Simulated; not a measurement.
Timings for Ga15AlN16: PBE, HSE06 and more

The system is a supercell of composition Ga15AlN16. A run at the HSE06 level (32 atoms, 1×1×1 shifted k mesh) needed 36 s, on one NVIDIA H100 GPU and 2 threads of an AMD EPYC 7R13 (Zen 3), building on an earlier run. Every run below took under a minute.

Cell: 32 atoms, edges of 6.437, 6.437 and 10.486 Å, angles of 90°, 90° and 120°, 11.76 Å³ per atom. Single points with forces, computed with an electronic-structure code. Settings: a 1×1×1 shifted k mesh; no spin polarisation. Hardware for each run: one NVIDIA H100 GPU and 2 threads of an AMD EPYC 7R13 (Zen 3).

Method  Basis        Gap (eV)  Largest force (eV/Å)  Wall time  Notes
PBE     PAW, 550 eV  4.54      0.008                 19 s
r²SCAN  PAW, 500 eV  5.04      0.083                 23 s
HSE06   PAW, 420 eV  6.01      0.110                 36 s       started from an earlier run; also populations and analysis of states

No ratio to PBE is drawn for r²SCAN or HSE06, since the runs differ in settings. At one k point in this cell, the results of HSE06 may be off.

Each time is the wall time of a single run on a host shared with other jobs, which makes it rough. Other jobs may have used the GPU too. The times of the program are those of a development build of December 2026. Gaps lie between the cell's highest filled and lowest empty level on the k mesh. The 1×1×1 mesh is coarse, and a denser one would cost more. The results hold for the settings shown, and need not be converged.
